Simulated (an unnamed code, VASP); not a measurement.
# Cd16Ge16As32: results and run times by method

The system is a disordered cell of composition Cd16Ge16As32. A run at the HSE06 level (64 atoms, 1×1×1 k mesh) needed 67 s in the unnamed code, on one NVIDIA GB300 GPU and 8 threads of an Arm Neoverse V2.

Cell: 64 atoms, edges of 12.130, 12.130 and 11.532 Å, angles of 90°, 26.51 Å³ per atom. Single point with forces, populations and analysis of states, computed with the unnamed code. Settings: plane waves to 420 eV with PAW; a 1×1×1 k mesh; no spin polarisation. HSE06 took 67 s on one NVIDIA GB300 GPU and 8 threads of an Arm Neoverse V2. Result: largest force 0.309 eV/Å.

At one k point in this cell, the results of HSE06 may be off.

The cell is the same as above. Single point with forces, stress and fields on a grid, computed with VASP 6.6.1. Settings: plane waves to 410 eV with PAW (As, Cd, Ge_d); a 1×1×1 k mesh; no spin polarisation; PBEsol with 1 MPI rank on an Intel Xeon Platinum 8488C (Sapphire Rapids). Result: pressure −1.0 GPa, largest force 0.085 eV/Å.

A busy host probably lengthened the run of PBEsol.

The HSE06 run was launched with `dft run in.yaml --threads 8 --pin off --max-ram 118750MiB --runs-dir r --events-out ev --progress --plain --backend cuda --devices 0,`.

Each time is the wall time of a single run on a host shared with other jobs, which makes it rough. Other jobs may have used the GPU too. The unnamed code was a development build of December 2026, and later builds may differ in speed. Results belong to these settings; their convergence is not shown here.
